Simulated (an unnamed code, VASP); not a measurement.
# What r²SCAN cost for ZrSi2Sb4

The system is a crystal of composition ZrSi2Sb4. A relaxation of cell and atoms at the r²SCAN+rVV10 level (7 atoms, 6×6×6 k mesh) took 83 min in VASP, with 1 MPI rank on an Intel Xeon.

Starting cell: 7 atoms, space group I422, edges of 6.089 Å, angles of 105.8°, 105.8° and 117.1°, 24.49 Å³ per atom. Relaxation of cell and atoms, run with VASP 6.6.1. Settings: plane waves to 550 eV with PAW (Sb, Si, Zr_sv); a 6×6×6 k mesh; no spin polarisation. r²SCAN+rVV10 took 83 min with 1 MPI rank on an Intel Xeon. Result: relaxed volume 25.63 Å³/atom, no gap.

The time of r²SCAN+rVV10 includes a first relaxation with PBE, which took 13 min.

Starting cell: 7 atoms, space group I422, edges of 6.359 Å, angles of 104°, 104° and 121.1°, 27.40 Å³ per atom. Relaxation of cell and atoms, run with the unnamed code. Settings: plane waves to 420 eV with PAW; a 4×4×4 k mesh; no spin polarisation; PBEsol. Result: relaxed volume 24.49 Å³/atom, no gap.

Each step of the r²SCAN+rVV10 run was launched with `mpirun -np 1 vasp_std > vasp.out`.

Times are wall-clock times, each measured once on a shared host, where other jobs can slow it. Results belong to these settings; their convergence is not shown here.
